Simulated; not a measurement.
# Timings for SnN2H3F: r²SCAN, CCSD(T) and more

SnN2H3F (SMILES N[NH][Sn][F]) has 7 atoms, and is taken here as neutral and with spin multiplicity 1. A run at the CCSD(T)/def2-TZVP level (161 basis functions) took 20 s, on 2 threads of an Intel Xeon 6975P-C (Granite Rapids). Every run below took under a minute.

Neighbour distances: Sn–F 1.98 Å, Sn–N 2.04 Å, N–N 1.40 Å, N–H 1.02 Å. Single points, run with an electronic-structure code. Settings: core potential. Hardware for each run: 2 threads of an Intel Xeon 6975P-C (Granite Rapids).

| Method | Basis | Energy (hartree) | Correlation energy (hartree) | HOMO–LUMO gap (eV) | Dipole (D) | Wall time | Notes |
| --- | --- | --- | --- | --- | --- | --- | --- |
| PBE0 | def2-TZVPD (197 functions) | −425.35319 | – | 4.05 | 2.74 | 2.9 s | also forces |
| CCSD(T) | def2-TZVP (161 functions) | −424.55115 | −1.01967 | – | – | 20 s | 7 frozen orbitals |

No ratio is drawn from the two times, since the runs differ in settings.

Another geometry was used too. Neighbour distances: Sn–F 2.06 Å, Sn–N 2.06 Å, N–N 1.44 Å, N–H 1.02 Å. Single point, run with an electronic-structure code. Settings: def2-SVP (83 functions); no search from other starts; core potential. r²SCAN-D4 took 0.66 s on 2 threads of an Intel Xeon 6975P-C (Granite Rapids). Result: energy −425.26368 hartree, HOMO–LUMO gap 2.57 eV.

The CCSD(T)/def2-TZVP run was launched with `dft run input.yaml --threads 2 --pin off --max-ram 4350MiB --events-out events.jsonl --progress --plain --runs-dir runs`.

Times are wall-clock times, each measured once on a host shared with other jobs, which makes it rough. The program was a development build of December 2026, and later builds may differ in speed. Unless noted, its times include a search for a lower state from other starts. Results belong to these settings; their convergence is not shown here.
